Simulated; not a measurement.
# CH2AlBr2F at 4 levels of theory: results, times and hardware

CH2AlBr2F (SMILES [F][Al-]1([Br])[CH2][Br+]1) has 7 atoms, and is taken here as neutral and with spin multiplicity 1. A run at the CCSD(T)/def2-SVP level (120 basis functions) finished in 22 s, on 2 threads of an Arm Neoverse V1. Every run below took under a minute.

Neighbour distances include: Al–Br 2.26 to 2.75 Å, C–Br 2.07 Å, Al–F 1.68 Å, Al–C 1.95 Å. Single points, computed with an electronic-structure code. Each run used 2 threads of an Arm Neoverse V1.

| Method | Basis | Energy (hartree) | Correlation energy (hartree) | HOMO–LUMO gap (eV) | Dipole (D) | Wall time | Notes |
| --- | --- | --- | --- | --- | --- | --- | --- |
| PBE0 | def2-TZVPD (252 functions) | −5529.26691 | – | 6.56 | 2.72 | 16 s | also forces |
| MP2 | def2-TZVPP (228 functions) | −5526.49352 | −1.04211 | – | – | 8.4 s | 25 frozen orbitals |
| CCSD(T) | def2-SVP (120 functions) | −5525.44255 | −0.88150 | – | – | 22 s | 25 frozen orbitals |

No ratio to PBE0/def2-TZVPD is drawn for MP2/def2-TZVPP or CCSD(T)/def2-SVP, since the runs differ in settings.

Another geometry was used too. Neighbour distances include: Al–Br 2.24 to 2.52 Å, C–Br 2.04 Å, Al–F 1.64 Å, Al–C 1.99 Å. Single point, run with an electronic-structure code. Settings: def2-SVP (120 functions); no search from other starts. r²SCAN-D4 took 2.3 s on 2 threads of an Arm Neoverse V1. Result: energy −5529.13328 hartree.

The CCSD(T)/def2-SVP run was launched with `dft run input.yaml --threads 2 --pin off --max-ram 4350MiB --events-out events.jsonl --progress --plain --runs-dir runs`.

Times are wall-clock times, each measured once on a host shared with other jobs, which makes it rough. The program was a development build of December 2026, and later builds may differ in speed. Unless noted, its times include a search for a lower state from other starts. The results hold for the settings shown, and need not be converged.
